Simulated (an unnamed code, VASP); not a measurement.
The cost of calculations on Ca2C

The system is a crystal of composition Ca2C. A run at the G₀W₀@PBE level (3 atoms, 4×4×4 k mesh) finished in 5.5 s in the unnamed code, on one NVIDIA H100 GPU and 2 threads of an AMD EPYC 7R13 (Zen 3).

Cell: 3 atoms, space group Fm-3m, edges of 4.424 Å, angles of 60°, 20.42 Å³ per atom. Single points, run with the unnamed code. Settings: no spin polarisation.

Method      Basis                                k mesh  Gap (eV)  Pressure (GPa)  Correlation energy (eV/atom)  Wall time  Hardware                                            Notes
PBE         PAW, 420 eV                          6×6×6   0.21      0.7             –                             0.64 s     4 threads, Arm Neoverse N1                          also forces and stress
r²SCAN      PAW, 500 eV                          6×6×6   0.41      0.0             –                             1.8 s      2 threads, Arm Neoverse V2                          also forces and stress
HSE06       PAW, 420 eV                          4×4×4   0.83      0.3             –                             8.8 s      4 threads, Arm Neoverse V2                          also forces, stress and bands on a path
PBE0        PAW, 420 eV                          6×6×6   1.47      0.3             –                             1.7 min    2 threads, Arm Neoverse N1                          also forces, stress, bands on a path and fields on a grid
RPA@PBE     norm-conserving potentials, 1116 eV  4×4×4   –         –               −14.263                       3.7 min    1 × NVIDIA H100 + 2 threads, AMD EPYC 7R13 (Zen 3)  response to 271 eV, extrapolated
G₀W₀@HSE06  PAW, 420 eV                          4×4×4   0.99      –               –                             11 s       1 × NVIDIA H100 + 2 threads, AMD EPYC 7R13 (Zen 3)  335 empty bands; screening to 180 eV; contour deformation
G₀W₀@PBE    PAW, 420 eV                          4×4×4   0.47      –               –                             5.5 s      1 × NVIDIA H100 + 2 threads, AMD EPYC 7R13 (Zen 3)  335 empty bands; screening to 180 eV; plasmon pole
G₀W₀@PBE0   PAW, 420 eV                          4×4×4   1.25      –               –                             11 s       1 × NVIDIA H100 + 2 threads, AMD EPYC 7R13 (Zen 3)  335 empty bands; screening to 180 eV; contour deformation

No ratio to PBE is drawn for the higher levels, since the runs differ in hardware and settings. The gap is 1.26 eV wider with PBE0 than with PBE. The 0.99 eV of G₀W₀@HSE06 is a quasiparticle gap; its starting point has 0.83 eV.

The cell is the same as above. Single points, computed with VASP 6.6.1. Settings: a 4×4×4 k mesh; no spin polarisation.

Method    Basis                         Gap (eV)  Pressure (GPa)  Hardware                                          Notes
PBE       PAW (C, Ca_sv), 520 eV        0.20      0.9             1 MPI rank, AMD EPYC 7R13 (Zen 3)
r²SCAN    PAW (C, Ca_sv), 520 eV        0.40      0.4             1 MPI rank, AMD EPYC 7R13 (Zen 3)
HF        PAW (C, Ca_sv), 520 eV        6.28      5.7             1 MPI rank, Intel Xeon Platinum 8375C (Ice Lake)  also fields on a grid
r²SCAN50  PAW (C, Ca_sv), 520 eV        3.00      0.1             1 MPI rank, AMD EPYC 7R13 (Zen 3)
G₀W₀@PBE  PAW (C_GW, Ca_sv_GW), 500 eV  0.67      –               1 MPI rank, Intel Xeon                            242 bands; screening to 140 eV; PRECFOCK = Fast

The gap is 2.80 eV wider with r²SCAN50 than with PBE. The 0.67 eV of G₀W₀@PBE is a quasiparticle gap; its starting point has 0.21 eV.

The starting cell is the same as above. Relaxation of cell and atoms, computed with the unnamed code. Settings: plane waves to 420 eV with PAW; a 4×4×4 k mesh; no spin polarisation. HSE06 took 44 s on 2 threads of an Arm Neoverse N1. Result: relaxed volume 20.54 Å³/atom, gap 0.83 eV.

Starting cell: 3 atoms, space group Fm-3m, edges of 4.443 Å, angles of 60°, 20.67 Å³ per atom. Relaxations of cell and atoms, computed with the unnamed code. Settings: a 6×6×6 k mesh; no spin polarisation. Each run used 2 threads of an Arm Neoverse N1.

Method  Basis        Relaxed volume (Å³/atom)  Gap (eV)  Wall time
PBEsol  PAW, 420 eV  19.91                     0.16      5.2 s
r²SCAN  PAW, 500 eV  20.42                     0.41      13 s

No ratio is drawn from the two times, since the runs differ in settings.

The r²SCAN (unnamed code, relaxation) run was launched with:
    dft run input.yaml --threads 2 --pin off --max-ram 2211MiB --backend cpu --events-out ev --progress --plain --runs-dir out

Times are wall-clock times, each measured once on a shared host, where other jobs can slow it. Other jobs may have used the GPU too. The times of the unnamed code are those of a development build of December 2026. Gaps are read on the k mesh, which can miss the band edges. The results hold for the settings shown, and need not be converged.
